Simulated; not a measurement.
# CdBr2 at 4 levels of theory: results, times and hardware

The system is a crystal of composition CdBr2. A run at the r²SCAN level (3 atoms, 12×12×4 k mesh) needed 3.6 min, on 1 thread of an Arm Neoverse N1. Every run below took under five minutes.

Cell: 3 atoms, space group P-6m2, edges of 3.916, 3.916 and 8.043 Å, angles of 90°, 90° and 120°, 35.60 Å³ per atom. Single points, run with an electronic-structure code. Settings: a 12×12×4 k mesh; no spin polarisation. Each run used 1 thread of an Arm Neoverse N1.

| Method | Basis | Gap (eV) | Pressure (GPa) | Largest force (eV/Å) | Wall time | Notes |
| --- | --- | --- | --- | --- | --- | --- |
| LDA | PAW, 420 eV | 2.11 | −3.2 | 0.503 | 2.1 min | also forces, stress, bands on a path, DOS, Bader charges, populations and fields on a grid |
| PBE | PAW, 420 eV | 2.34 | – | – | 29 s | started from an earlier run; also analysis of states |
| r²SCAN | PAW, 500 eV | 2.85 | −1.0 | 0.143 | 3.6 min | also forces, stress, bands on a path, DOS, Bader charges and populations |

No ratio to PBE is drawn for r²SCAN, since the runs differ in settings.

Starting cell: 3 atoms, space group P-6m2, edges of 3.823, 3.823 and 8.027 Å, angles of 90°, 90° and 120°, 33.88 Å³ per atom. Relaxation of cell and atoms, computed with an electronic-structure code. Further output: fields on a grid. Settings: plane waves to 500 eV with PAW; a 12×12×4 k mesh; no spin polarisation. r²SCAN+rVV10 took 80 s on 2 threads of an AMD EPYC 7R13 (Zen 3). Result: relaxed volume 30.99 Å³/atom, gap 2.64 eV.

The r²SCAN run was launched with `dft run input.yaml --threads 1 --pin off --max-ram 2560MiB --backend cpu --events-out ev --progress --plain --runs-dir out`.

Each time is the wall time of a single run on a host shared with other jobs, which makes it rough. The times of the program are those of a development build of December 2026. Gaps are read on the k mesh, which can miss the band edges. Results belong to these settings; their convergence is not shown here.
